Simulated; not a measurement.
# The cost of calculations on Ta6Si2C

The system is a crystal of composition Ta6Si2C. A relaxation of cell and atoms at the r²SCAN level (9 atoms, 8×6×6 k mesh) finished in 89 s, on 2 threads of a virtual AMD Turin (Zen 5). Every run below took under five minutes.

Starting cell: 9 atoms, space group P-31m, edges of 5.268, 5.656 and 5.656 Å, angles of 120°, 90° and 90°, 16.22 Å³ per atom. Relaxation of cell and atoms, run with an electronic-structure code. Settings: plane waves to 500 eV with PAW; an 8×6×6 k mesh; no spin polarisation. r²SCAN took 89 s on 2 threads of a virtual AMD Turin (Zen 5). Result: relaxed volume 16.50 Å³/atom, no gap.

Starting cell: 9 atoms, space group P-31m, edges of 5.301, 5.586 and 5.586 Å, angles of 120°, 90° and 90°, 15.92 Å³ per atom. Relaxation of cell and atoms, run with an electronic-structure code. Settings: plane waves to 420 eV with PAW; an 8×6×6 k mesh; no spin polarisation. PBEsol took 40 s on 2 threads of an Intel Xeon 6975P-C (Granite Rapids). Result: relaxed volume 16.25 Å³/atom, no gap.

The r²SCAN run was launched with `dft run input.yaml --threads 2 --pin off --max-ram 5120MiB --backend cpu --events-out ev --progress --plain --runs-dir out`.

Times are wall-clock times, each measured once on a shared host, where other jobs can slow it. The program was a development build of December 2026, and later builds may differ in speed. The results hold for the settings shown, and need not be converged.
